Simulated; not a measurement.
# The cost of calculations on W32NSe63

The system is a supercell of composition W32NSe63 with a charge of −1 per cell. A run at the HSE06 level (96 atoms, 1×1×1 shifted k mesh) finished in 81 s, on one NVIDIA H100 GPU and 4 threads of an AMD EPYC 7R13 (Zen 3), building on an earlier run. Every run below took under five minutes.

Cell: 96 atoms, edges of 13.000, 13.000 and 12.826 Å, angles of 90°, 90° and 120°, 19.55 Å³ per atom. Single points with forces, run with an electronic-structure code. Settings: no spin polarisation. Each one ran with one NVIDIA H100 GPU and 4 threads of an AMD EPYC 7R13 (Zen 3).
- PBE (plane waves to 420 eV with PAW (an earlier set); 2×2×2 shifted mesh; started from an earlier run; also populations and analysis of states): 30 s; gap 0.91 eV, largest force 0.074 eV/Å
- r²SCAN (plane waves to 500 eV with PAW (an earlier set); 1×1×1 shifted mesh): 9.6 s; gap 1.10 eV, largest force 0.413 eV/Å
- HSE06 (plane waves to 420 eV with PAW (an earlier set); 1×1×1 shifted mesh; started from an earlier run; also populations and analysis of states): 81 s; gap 1.47 eV, largest force 0.645 eV/Å

No ratio to PBE is drawn for r²SCAN or HSE06, since the runs differ in settings.

Each time is the wall time of a single run on a shared host, where other jobs can slow it. Other jobs may have used the GPU too. The times of the program are those of a development build of December 2026. Gaps lie between the cell's highest filled and lowest empty level on the k mesh. Results belong to these settings; their convergence is not shown here.
